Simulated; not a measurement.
# The cost of calculations on C3H8AlGa

C3H8AlGa has 13 atoms, and is taken here as neutral and with spin multiplicity 1. A run at the r²SCAN-D4/def2-SVP level (132 basis functions) finished in 3.3 s, on 2 threads of an Arm Neoverse V1. Every run below took under ten seconds.

Neighbour distances include: Ga–Al 2.66 Å, Al–C 2.06 to 2.08 Å, C–C 1.55 Å, Al–H 1.55 to 1.67 Å. Single points, computed with an electronic-structure code. Each run used 2 threads of an Arm Neoverse V1.

| Method | Basis | Energy (hartree) | Wall time | Notes |
| --- | --- | --- | --- | --- |
| r²SCAN-D4 | def2-SVP (132 functions) | −2285.84350 | 3.3 s | no search from other starts |
| HF | STO-3G (50 functions) | −2256.59787 | 1.4 s |  |

No ratio is drawn from the two times, since the runs differ in settings.

The r²SCAN-D4/def2-SVP run was launched with `dft run input.yaml --threads 2 --pin off --max-ram 4350MiB --events-out events.jsonl --progress --plain --runs-dir runs`.

Times are wall-clock times, each measured once on a host shared with other jobs, which makes it rough. The times of the program are those of a development build of December 2026. Unless noted, its times include a search for a lower state from other starts. Results belong to these settings; their convergence is not shown here.
